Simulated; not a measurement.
# C4H11BSi: results and run times by method

C4H11BSi (SMILES BC1C[SiH2]C1C) has 17 atoms, and is taken here as neutral and with spin multiplicity 1. A run at the r²SCAN-D4/def2-SVP level (143 basis functions) finished in 1.6 s, on 4 threads of an Arm Neoverse V2. Every run below took under ten seconds.

Neighbour distances include: Si–C 1.90 to 1.92 Å, C–C 1.52 to 1.58 Å, B–C 1.55 Å, Si–H 1.46 Å. Single points, computed with an electronic-structure code. Hardware for each run: 4 threads of an Arm Neoverse V2.
- r²SCAN-D4 (def2-SVP, 143 functions; no search from other starts): 1.6 s; energy −472.96315 hartree
- HF (STO-3G, 45 functions): 0.16 s; energy −465.99777 hartree

No ratio is drawn from the two times, since the runs differ in settings.

The r²SCAN-D4/def2-SVP run was launched with `dft run input.yaml --threads 4 --pin off --max-ram 7830MiB --events-out events.jsonl --progress --plain --runs-dir runs`.

Times are wall-clock times, each measured once on a shared host, where other jobs can slow it. The times of the program are those of a development build of December 2026. Unless noted, its times include a search for a lower state from other starts. The results hold for the settings shown, and need not be converged.
